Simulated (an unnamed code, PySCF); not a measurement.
# C7H7OP at 3 levels of theory: results, times and hardware

C7H7OP (SMILES C#Cc1pc(C)oc1C) has 16 atoms, and is taken here as neutral and with spin multiplicity 1. An NMR calculation at the PBE0/pcSseg-1 level (195 basis functions) finished in PySCF, on 1 thread of an Arm Neoverse V1.

Neighbour distances: C–P 1.72 to 1.79 Å, C–O 1.34 Å, C–C 1.20 to 1.49 Å, C–H 1.05 to 1.09 Å. Single points, computed with the unnamed code. Each run used 2 threads of an Arm Neoverse V2.

| Method | Basis | Energy (hartree) | Wall time | Notes |
| --- | --- | --- | --- | --- |
| r²SCAN-D4 | def2-SVP (165 functions) | −686.87112 | 4.5 s | no search from other starts |
| HF | STO-3G (56 functions) | −676.58318 | 0.42 s |  |

No ratio is drawn from the two times, since the runs differ in settings.

Another geometry was used too. Neighbour distances: C–P 1.72 to 1.79 Å, C–O 1.34 to 1.35 Å, C–C 1.20 to 1.49 Å, C–H 1.05 to 1.09 Å. NMR calculation with field gradients, run with PySCF 2.14.0 (with in-house routines). Settings: pcSseg-1 (195 functions); density fitting; PBE0. Result: mean C shielding 85.0 ppm, mean H shielding 28.95 ppm, HOMO–LUMO gap 5.64 eV.

The r²SCAN-D4/def2-SVP run was launched with `dft run input.yaml --threads 2 --pin off --max-ram 5220MiB --events-out events.jsonl --progress --plain --runs-dir runs`.

Each time is the wall time of a single run on a shared host, where other jobs can slow it. The unnamed code was a development build of December 2026, and later builds may differ in speed. Unless noted, its times include a search for a lower state from other starts. The results hold for the settings shown, and need not be converged.
